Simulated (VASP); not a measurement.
# The cost of calculations on NiBH

The system is a crystal of composition NiBH. A run at the r²SCAN level (6 atoms, 12×12×10 k mesh) finished in 5.1 min in VASP, with 1 MPI rank on an AMD EPYC (Zen 5). Every run below took under ten minutes.

Cell: 6 atoms, space group P6_3/mmc, edges of 3.820, 3.820 and 3.258 Å, angles of 90°, 90° and 120°, 6.86 Å³ per atom. Single points with forces and stress, computed with VASP 6.6.1. Settings: a 12×12×10 k mesh; no spin polarisation. Each one ran with 1 MPI rank on an AMD EPYC (Zen 5).
- PBE (plane waves to 600 eV with PAW (B, H, Ni); also fields on a grid): 96 s; no gap, pressure 0.0 GPa
- r²SCAN (plane waves to 660 eV with PAW (B, H, Ni)): 5.1 min; no gap, pressure −3.8 GPa

No cost ratio is given, since the runs differ in settings. The time of r²SCAN includes a first step with PBE, which took 85 s.

Each step of the r²SCAN run was launched with `mpirun -np 1 vasp_std > vasp.out`.

Each time is the wall time of a single run on a shared host, where other jobs can slow it. Results belong to these settings; their convergence is not shown here.
